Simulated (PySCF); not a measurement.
# How long does mPW1PW91 take for C3H2BrNS?

C3H2BrNS (SMILES Brc1ccsn1) has 8 atoms, and is taken here as neutral and with spin multiplicity 1. An NMR calculation at the mPW1PW91/pcSseg-1 level (143 basis functions) finished in 14 s in PySCF, on 1 thread of an Arm Neoverse V2.

Neighbour distances include: C–Br 1.88 Å, N–S 1.63 Å, C–S 1.72 Å, C–N 1.30 Å. NMR calculations, computed with PySCF 2.14.0 (with in-house routines). Settings: density fitting. Each one ran with 1 thread of an Arm Neoverse V2.

| Method | Basis | Mean C shielding (ppm) | Mean H shielding (ppm) | HOMO–LUMO gap (eV) | Wall time | Notes |
| --- | --- | --- | --- | --- | --- | --- |
| X3LYP | cc-pVDZ (111 functions) | 52.4 | 24.17 | 5.97 | 7.5 s |  |
| mPW1PW91 | pcSseg-1 (143 functions) | 34.3 | 23.39 | 6.28 | 14 s | continuum solvent, acetone; also field gradients and fields on a grid |

No ratio is drawn from the two times, since the runs differ in settings.

Each time is the wall time of a single run on a host shared with other jobs, which makes it rough. Results belong to these settings; their convergence is not shown here.
